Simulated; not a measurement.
# Timings for C5H6FN: r²SCAN, CCSD(T) and more

C5H6FN (SMILES Cc1cc(F)c[nH]1) has 13 atoms, and is taken here as neutral and with spin multiplicity 1. A run at the CCSD(T)/def2-SVP level (128 basis functions) needed 47 s, on 2 threads of an Intel Xeon at 2.5 GHz (Skylake/Cascade Lake). Every run below took under a minute.

Neighbour distances include: C–F 1.34 Å, C–N 1.37 to 1.38 Å, C–C 1.38 to 1.49 Å, N–H 1.01 Å. Single points, run with an electronic-structure code. Hardware for each run: 2 threads of an Intel Xeon at 2.5 GHz (Skylake/Cascade Lake).
- MP2 (def2-TZVPP, 301 functions; 7 frozen orbitals): 26 s; energy −348.08933 hartree, correlation energy −1.25844 hartree
- CCSD(T) (def2-SVP, 128 functions; 7 frozen orbitals): 47 s; energy −347.52561 hartree, correlation energy −1.09118 hartree

No ratio is drawn from the two times, since the runs differ in settings.

Another geometry was used too. Neighbour distances include: C–F 1.34 Å, C–N 1.36 Å, C–C 1.37 to 1.49 Å, N–H 1.01 Å. Single point, computed with an electronic-structure code. Settings: def2-SVP (128 functions); no search from other starts. r²SCAN-D4 took 5.4 s on 2 threads of an Intel Xeon at 2.5 GHz (Skylake/Cascade Lake). Result: energy −348.27634 hartree, HOMO–LUMO gap 5.35 eV.

The CCSD(T)/def2-SVP run was launched with `dft run input.yaml --threads 2 --pin off --max-ram 5220MiB --events-out events.jsonl --progress --plain --runs-dir runs`.

Times are wall-clock times, each measured once on a host shared with other jobs, which makes it rough. The times of the program are those of a development build of December 2026. Unless noted, its times include a search for a lower state from other starts. Results belong to these settings; their convergence is not shown here.
